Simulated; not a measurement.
# CCuNaS at 3 levels of theory: results, times and hardware

CCuNaS (SMILES [Na][Cu-][C+]=S) has 4 atoms, and is taken here as neutral and with spin multiplicity 1. A run at the CCSD(T)/def2-TZVP level (145 basis functions) finished in 2.2 min, on 1 thread of an Arm Neoverse V1.

Neighbour distances: Na–Cu 2.73 Å, Cu–C 1.87 Å, C–S 1.55 Å. Single points, run with an electronic-structure code. Each run used 1 thread of an Arm Neoverse V1.
- PBE0 (def2-TZVPD, 166 functions; also forces): 12 s; energy −2238.55409 hartree, HOMO–LUMO gap 2.13 eV, dipole 4.24 D
- CCSD(T) (def2-TZVP, 145 functions; 12 frozen orbitals): 2.2 min; energy −2237.28952 hartree, correlation energy −1.16993 hartree

No cost ratio is given, since the runs differ in settings.

Another geometry was used too. Neighbour distances: Na–Cu 2.56 Å, Cu–C 1.86 Å, C–S 1.55 Å. Single point, run with an electronic-structure code. Settings: def2-SVP (78 functions); no search from other starts. r²SCAN-D4 took 2.8 s on 1 thread of an Arm Neoverse V1. Result: energy −2238.52116 hartree.

The CCSD(T)/def2-TZVP run was launched with `dft run input.yaml --threads 1 --pin off --max-ram 2610MiB --events-out events.jsonl --progress --plain --runs-dir runs`.

Times are wall-clock times, each measured once on a shared host, where other jobs can slow it. The times of the program are those of a development build of December 2026. Unless noted, its times include a search for a lower state from other starts. The results hold for the settings shown, and need not be converged.
